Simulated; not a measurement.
# How long does CCSD(T) take for SiAsNH8O?

SiAsNH8O has 12 atoms, and is taken here as neutral and with spin multiplicity 1. A run at the CCSD(T)/def2-TZVPP level (264 basis functions) finished in 2.3 min, on 8 threads of an Arm Neoverse V1. Every run below took under five minutes.

Neighbour distances include: Si–O 1.65 Å, Si–N 1.70 Å, As–H 1.52 Å, Si–H 1.48 to 1.49 Å. No bond of normal length joins SiNH5O and AsH3, which come within 3.22 Å. The geometry need not be a minimum. Single points, run with an electronic-structure code. Each run used 8 threads of an Arm Neoverse V1.

| Method | Basis | Energy (hartree) | Correlation energy (hartree) | HOMO–LUMO gap (eV) | Wall time | Notes |
| --- | --- | --- | --- | --- | --- | --- |
| LDA | def2-TZVPP (264 functions) | −2654.78418 | – | – | 0.80 s |  |
| PBE-D4 | def2-TZVPP (264 functions) | −2659.64471 | – | – | 1.2 s |  |
| B97M-V | def2-TZVPP (264 functions) | −2659.76949 | – | – | 4.9 s |  |
| r²SCAN-D4 | def2-TZVPP (264 functions) | −2660.18307 | – | – | 2.4 s |  |
| HF | STO-3G (45 functions) | −2627.11877 | – | – | 0.15 s |  |
| B3LYP-D4 | def2-TZVPP (264 functions) | −2660.37627 | – | – | 1.7 s |  |
| PBE0-D4 | def2-TZVPP (264 functions) | −2659.74778 | – | 8.02 | 1.9 s |  |
| ωB97M-V | def2-TZVPP (264 functions) | −2660.07738 | – | – | 5.5 s |  |
| B2PLYP | def2-TZVPP (264 functions) | −2659.69743 | – | – | 3.3 s | 16 frozen orbitals |
| MP2 | def2-QZVPP (513 functions) | −2658.51142 | −1.20702 | – | 14 s | 16 frozen orbitals |
| RPA@PBE | def2-TZVPP (264 functions) | −2658.61885 | −1.43923 | – | 3.2 s | 16 frozen orbitals |
| CCSD(T) | def2-TZVPP (264 functions) | −2658.19409 | −0.95150 | – | 2.3 min | 16 frozen orbitals |

At the same numerical settings on the same kind of machine, B2PLYP/def2-TZVPP took about 2.6 times as long as PBE-D4/def2-TZVPP, RPA@PBE/def2-TZVPP about 2.6 times and CCSD(T)/def2-TZVPP about 110 times. No ratio to PBE-D4/def2-TZVPP is drawn for MP2/def2-QZVPP, since the runs differ in settings.

The CCSD(T)/def2-TZVPP run was launched with `dft run in.yaml --threads 8 --pin off --events-out ev --progress --plain --max-ram 19148MiB`.

Each time is the wall time of a single run on a host shared with other jobs, which makes it rough. The program was a development build of December 2026, and later builds may differ in speed. Unless noted, its times include a search for a lower state from other starts. Results belong to these settings; their convergence is not shown here.
